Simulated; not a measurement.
# What RPBE and B97 cost for CH5IN2Si

CH5IN2Si has 10 atoms, and is taken here with a charge of −1 and with spin multiplicity 2. A run at the B97/def2-mTZVP level (130 basis functions) needed 25 s, on 4 threads of an Arm Neoverse V2.

Neighbour distances include: Si–I 2.47 Å, Si–N 1.71 Å, Si–C 2.27 Å, C–N 1.47 Å. Single points, run with an electronic-structure code. Settings: core potential. Each one ran with 4 threads of an Arm Neoverse V2.

| Method | Basis | Energy (hartree) | Wall time | Notes |
| --- | --- | --- | --- | --- |
| RPBE-D4 | def2-mTZVPP (155 functions) | −737.85810 | 55 s | restricted open-shell |
| B97 | def2-mTZVP (130 functions) | −738.33154 | 25 s | unrestricted; density fitting; scalar-relativistic; also forces |

No cost ratio is given, since the runs differ in settings.

The B97/def2-mTZVP run was launched with `dft run in.yaml --threads 4 --pin off --events-out ev --progress --plain --max-ram 10444MiB`.

Each time is the wall time of a single run on a shared host, where other jobs can slow it. The times of the program are those of a development build of December 2026. Unless noted, its times include a search for a lower state from other starts. Results belong to these settings; their convergence is not shown here.
